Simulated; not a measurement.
# How long does PBE0 take for CHGaInP?

CHGaInP has 5 atoms, and is taken here as neutral and with spin multiplicity 3, which need not be its ground state. A run at the PBE0/def2-TZVPD level (199 basis functions) needed 40 s, on 1 thread of an AMD EPYC 7R43 (Zen 3). Every run below took under a minute.

Neighbour distances include: In–Ga 3.02 Å, In–C 2.56 Å, Ga–P 2.42 Å, Ga–C 2.28 Å. Single point, computed with an electronic-structure code. Settings: def2-TZVPD (199 functions); unrestricted; core potential. PBE0 took 40 s on 1 thread of an AMD EPYC 7R43 (Zen 3). Result: energy −2494.58354 hartree.

Another geometry was used too. Neighbour distances include: In–Ga 3.07 Å, In–C 2.43 Å, Ga–P 2.39 Å, Ga–C 2.30 Å. Single point, run with an electronic-structure code. Settings: def2-SVP (95 functions); unrestricted; no search from other starts; core potential. r²SCAN-D4 took 8.1 s on 1 thread of an AMD EPYC 7R43 (Zen 3). Result: energy −2494.61719 hartree.

The PBE0/def2-TZVPD run was launched with `dft run input.yaml --threads 1 --pin off --max-ram 2610MiB --events-out events.jsonl --progress --plain --runs-dir runs`.

Each time is the wall time of a single run on a shared host, where other jobs can slow it. The program was a development build of December 2026, and later builds may differ in speed. Unless noted, its times include a search for a lower state from other starts. Results belong to these settings; their convergence is not shown here.
